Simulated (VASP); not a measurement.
# HfZrTe4: results and run times by method

The system is a crystal of composition HfZrTe4. A run at the r²SCAN level (6 atoms, 12×12×4 k mesh) needed 27 min in VASP, with 1 MPI rank on an Intel Xeon.

Cell: 6 atoms, space group P-3m1, edges of 3.973, 3.973 and 14.252 Å, angles of 90°, 90° and 120°, 32.46 Å³ per atom. Single points with forces and stress, run with VASP 6.6.1. Settings: a 12×12×4 k mesh; no spin polarisation.

| Method | Basis | Gap (eV) | Pressure (GPa) | Largest force (eV/Å) | Wall time | Hardware |
| --- | --- | --- | --- | --- | --- | --- |
| PBE | PAW (Hf_pv, Te, Zr_sv), 520 eV | none | −0.1 | 0.022 | 4.8 min | 1 MPI rank, Intel Xeon 6975P-C (Granite Rapids) |
| r²SCAN | PAW (Hf_pv, Te, Zr_sv), 550 eV | none | −0.2 | 0.237 | 27 min | 1 MPI rank, Intel Xeon |

No ratio is drawn from the two times, since the runs differ in hardware and settings. The time of r²SCAN includes a first step with PBE, which took 8.3 min.

Each step of the r²SCAN run was launched with `mpirun -np 1 vasp_std > vasp.out`.

Each time is the wall time of a single run on a host shared with other jobs, which makes it rough. Results belong to these settings; their convergence is not shown here.
